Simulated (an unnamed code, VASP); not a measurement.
How long does r²SCAN take for Hf11N11?

The system is a slab of composition Hf11N11. A relaxation of the atoms at the r²SCAN level (22 atoms, 9×7×1 k mesh) took 15 min in the unnamed code, on 4 threads of an Intel Xeon 6975P-C (Granite Rapids).

Starting cell: 22 atoms, edges of 4.525, 5.542 and 25.119 Å, angles of 90°, 90° and 114.1°. Relaxation of the atoms, run with the unnamed code. Settings: plane waves to 500 eV with PAW; a 9×7×1 k mesh; no spin polarisation. r²SCAN took 15 min on 4 threads of an Intel Xeon 6975P-C (Granite Rapids). Result: no gap.

Another structure of this composition: 22 atoms, edges of 3.216, 4.548 and 30.079 Å, angles of 90°. Single point with forces, stress and fields on a grid, run with VASP 6.6.1. Settings: plane waves to 520 eV with PAW (Hf_pv, N); a 12×10×1 k mesh; no spin polarisation; PBE. Result: no gap, largest force 0.112 eV/Å.

The r²SCAN run was launched with:
    dft run input.yaml --threads 4 --pin off --max-ram 10240MiB --backend cpu --events-out ev --progress --plain --runs-dir out

Times are wall-clock times, each measured once on a shared host, where other jobs can slow it. The times of the unnamed code are those of a development build of December 2026. The results hold for the settings shown, and need not be converged.
